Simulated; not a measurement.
# C2H6O2Si at 12 levels of theory: results, times and hardware

C2H6O2Si has 11 atoms, and is taken here as neutral and with spin multiplicity 1. A run at the CCSD(T)/def2-TZVPP level (250 basis functions) took 3.0 min, on 4 threads of an Arm Neoverse V1. Every run below took under five minutes.

Neighbour distances include: Si–O 1.66 Å, C–O 1.19 to 1.35 Å, C–C 1.50 Å, Si–H 1.48 to 1.49 Å. The geometry need not be a minimum. Single points, run with an electronic-structure code. Each one ran with 4 threads of an Arm Neoverse V1.

| Method | Basis | Energy (hartree) | Correlation energy (hartree) | HOMO–LUMO gap (eV) | Wall time | Notes |
| --- | --- | --- | --- | --- | --- | --- |
| LDA | def2-TZVPP (250 functions) | −516.93021 | – | – | 1.3 s |  |
| PBE-D4 | def2-TZVPP (250 functions) | −519.49999 | – | – | 2.1 s |  |
| B97M-V | def2-TZVPP (250 functions) | −519.79293 | – | – | 9.5 s |  |
| r²SCAN-D4 | def2-TZVPP (250 functions) | −519.76511 | – | – | 4.5 s |  |
| HF | STO-3G (35 functions) | −511.59595 | – | – | 0.15 s |  |
| B3LYP-D4 | def2-TZVPP (250 functions) | −519.95067 | – | – | 2.8 s |  |
| PBE0-D4 | def2-TZVPP (250 functions) | −519.53543 | – | 8.01 | 3.2 s |  |
| ωB97M-V | def2-TZVPP (250 functions) | −519.80461 | – | – | 9.0 s |  |
| PBE-QIDH | def2-TZVPP (250 functions) | −519.41234 | – | – | 6.5 s | 9 frozen orbitals |
| MP2 | def2-QZVPP (478 functions) | −519.05084 | −0.98411 | – | 25 s | 9 frozen orbitals |
| RPA@PBE | def2-TZVPP (250 functions) | −519.47042 | −1.49134 | – | 6.5 s | 9 frozen orbitals |
| CCSD(T) | def2-TZVPP (250 functions) | −519.03490 | −0.98827 | – | 3.0 min | 9 frozen orbitals |

With matching settings and hardware, PBE-QIDH/def2-TZVPP took about 3.1 times as long as PBE-D4/def2-TZVPP, RPA@PBE/def2-TZVPP about 3.1 times and CCSD(T)/def2-TZVPP about 86 times. No ratio to PBE-D4/def2-TZVPP is drawn for MP2/def2-QZVPP, since the runs differ in settings.

The CCSD(T)/def2-TZVPP run was launched with `dft run in.yaml --threads 4 --pin off --events-out ev --progress --plain --max-ram 9574MiB`.

Each time is the wall time of a single run on a host shared with other jobs, which makes it rough. The times of the program are those of a development build of December 2026. Unless noted, its times include a search for a lower state from other starts. The results hold for the settings shown, and need not be converged.
